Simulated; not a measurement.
# How long does PBE0 take for ZrH4S3O?

ZrH4S3O has 9 atoms, and is taken here with a charge of +1 and with spin multiplicity 2. A run at the PBE0/def2-TZVPD level (254 basis functions) took 50 s, on 2 threads of an Arm Neoverse V1. Every run below took under a minute.

Neighbour distances: Zr–S 2.44 to 2.45 Å, Zr–O 1.89 Å, S–H 1.36 Å, O–H 0.96 Å. Single point, run with an electronic-structure code. Settings: def2-TZVPD (254 functions); unrestricted; core potential. PBE0 took 50 s on 2 threads of an Arm Neoverse V1. Result: energy −1318.70621 hartree.

Another geometry was used too. Neighbour distances: Zr–S 2.44 to 2.45 Å, Zr–O 1.89 Å, S–H 1.35 Å, O–H 0.95 Å. Single point, run with an electronic-structure code. Settings: def2-mTZVPP (158 functions); unrestricted; no search from other starts; core potential. r²SCAN50-D3(BJ) took 13 s on 4 threads of an Arm Neoverse V2. Result: energy −1318.95545 hartree.

The PBE0/def2-TZVPD run was launched with `dft run input.yaml --threads 2 --pin off --max-ram 5220MiB --events-out events.jsonl --progress --plain --runs-dir runs`.

Each time is the wall time of a single run on a host shared with other jobs, which makes it rough. The program was a development build of December 2026, and later builds may differ in speed. Unless noted, its times include a search for a lower state from other starts. Results belong to these settings; their convergence is not shown here.
